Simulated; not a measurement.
# Timings for Si2NHF: r²SCAN, CCSD(T) and more

Si2NHF (SMILES F[Si]=N[SiH]) has 5 atoms, and is taken here as neutral and with spin multiplicity 2. A run at the CCSD(T)/def2-SVP level (69 basis functions) finished in 27 s, on 1 thread of an AMD EPYC (Zen 3). Every run below took under a minute.

Neighbour distances: Si–F 1.64 Å, Si–N 1.60 to 1.71 Å, Si–H 1.53 Å. Single points, run with an electronic-structure code. Settings: unrestricted. Each one ran with 1 thread of an AMD EPYC (Zen 3).
- MP2 (def2-TZVPP, 160 functions; 12 frozen orbitals): 50 s; energy −733.06394 hartree, correlation energy −0.63796 hartree
- CCSD(T) (def2-SVP, 69 functions; 12 frozen orbitals): 27 s; energy −732.55945 hartree, correlation energy −0.54388 hartree

No ratio is drawn from the two times, since the runs differ in settings.

Another geometry was used too. Neighbour distances: Si–F 1.72 Å, Si–N 1.66 to 1.67 Å, Si–H 1.57 Å. Single point, run with an electronic-structure code. Settings: def2-TZVPD (172 functions); unrestricted. PBE0 took 8.1 s on 1 thread of an Intel Xeon 6975P-C (Granite Rapids). Result: energy −733.84527 hartree.

Another geometry was used too. Neighbour distances: Si–F 1.67 Å, Si–N 1.62 to 1.70 Å, Si–H 1.48 Å. Single point, computed with an electronic-structure code. Settings: def2-SVP (69 functions); unrestricted; no search from other starts. r²SCAN-D4 took 7.8 s on 1 thread of an AMD EPYC (Zen 3). Result: energy −733.73084 hartree.

The CCSD(T)/def2-SVP run was launched with `dft run input.yaml --threads 1 --pin off --max-ram 2610MiB --events-out events.jsonl --progress --plain --runs-dir runs`.

Each time is the wall time of a single run on a host shared with other jobs, which makes it rough. The program was a development build of December 2026, and later builds may differ in speed. Unless noted, its times include a search for a lower state from other starts. Results belong to these settings; their convergence is not shown here.
